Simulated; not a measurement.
The cost of calculations on Li7H7

Li7H7 has 14 atoms, and is taken here with a charge of +1 and with spin multiplicity 2. A run at the CCSD(T)/def2-TZVP level (140 basis functions) finished in 77 s, on 4 threads of an Intel Xeon at 2.5 GHz, building on an earlier run.

Neighbour distances: Li–Li 2.53 to 3.02 Å, Li–H 1.69 to 1.95 Å, H–H 0.76 Å. No bond of normal length joins Li7H5 and H2, which come within 2.05 Å. Single points, computed with an electronic-structure code. Settings: def2-TZVP (140 functions); unrestricted; no search from other starts; started from an earlier run. Each run used 4 threads of an Intel Xeon at 2.5 GHz.

Method     Energy (hartree)  Correlation energy (hartree)  Wall time  Notes
BLYP-D4    −56.70789         –                             4.2 s
PBE-D4     −56.54701         –                             4.4 s      also forces
B97M-V     −56.95026         –                             13 s
r²SCAN-D4  −56.69136         –                             6.0 s
HF         −56.11911         –                             1.9 s
B3LYP-D4   −56.82047         –                             5.5 s
PBE0-D4    −56.58888         –                             4.7 s
ωB97M-V    −56.63164         –                             18 s
B2PLYP     −56.66226         –                             6.0 s      no frozen orbitals
RPA@PBE    −56.92339         −0.83240                      6.0 s      no frozen orbitals
CCSD(T)    −56.56283         −0.44372                      77 s       no frozen orbitals

No ratio to PBE-D4 is drawn for the higher levels, since the runs differ in settings.

The CCSD(T) run was launched with:
    dft run in.yaml --threads 4 --pin off --events-out ev --progress --plain --max-ram 3916MiB

Times are wall-clock times, each measured once on a shared host, where other jobs can slow it. The times of the program are those of a development build of December 2026. The results hold for the settings shown, and need not be converged.
